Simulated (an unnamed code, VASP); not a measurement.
# The cost of calculations on ZrCu2P2

The system is a crystal of composition ZrCu2P2. A run at the PBE0-D4 level (5 atoms, 6×6×4 k mesh) took 46 s in the unnamed code, on 4 threads of an Arm Neoverse V2.

Cell: 5 atoms, space group P-3m1, edges of 3.800, 3.800 and 6.144 Å, angles of 90°, 90° and 120°, 15.37 Å³ per atom. Single points with forces, stress, populations and fields on a grid, computed with the unnamed code. Settings: plane waves to 420 eV with PAW; a 6×6×4 k mesh; no spin polarisation. Each one ran with 4 threads of an Arm Neoverse V2.

| Method | Gap (eV) | Pressure (GPa) | Largest force (eV/Å) | Wall time | Notes |
| --- | --- | --- | --- | --- | --- |
| PBE | none | 2.0 | 0.032 | 1.7 s |  |
| PBE0-D4 | none | −3.0 | 0.274 | 46 s | also DOS |

No ratio is drawn from the two times, since the runs differ in settings.

Another cell: 5 atoms, space group P-3m1, edges of 3.797, 3.797 and 6.153 Å, angles of 90°, 90° and 120°, 15.37 Å³ per atom. Single points with forces, stress and fields on a grid, computed with VASP 6.6.1. Settings: an 8×8×6 k mesh; no spin polarisation. Hardware for each run: 1 MPI rank on an AMD EPYC (Zen 3).

| Method | Basis | Gap (eV) | Pressure (GPa) | Largest force (eV/Å) |
| --- | --- | --- | --- | --- |
| RPBE | PAW (Cu, P, Zr_sv), 600 eV | none | 5.3 | 0.207 |
| r²SCAN | PAW (Cu, P, Zr_sv), 660 eV | none | 0.4 | 0.023 |

The PBE0-D4 run was launched with `dft run input.yaml --threads 4 --pin off --max-ram 8192MiB --backend cpu --events-out ev --progress --plain --runs-dir out`.

Each time is the wall time of a single run on a host shared with other jobs, which makes it rough. The unnamed code was a development build of December 2026, and later builds may differ in speed. Results belong to these settings; their convergence is not shown here.
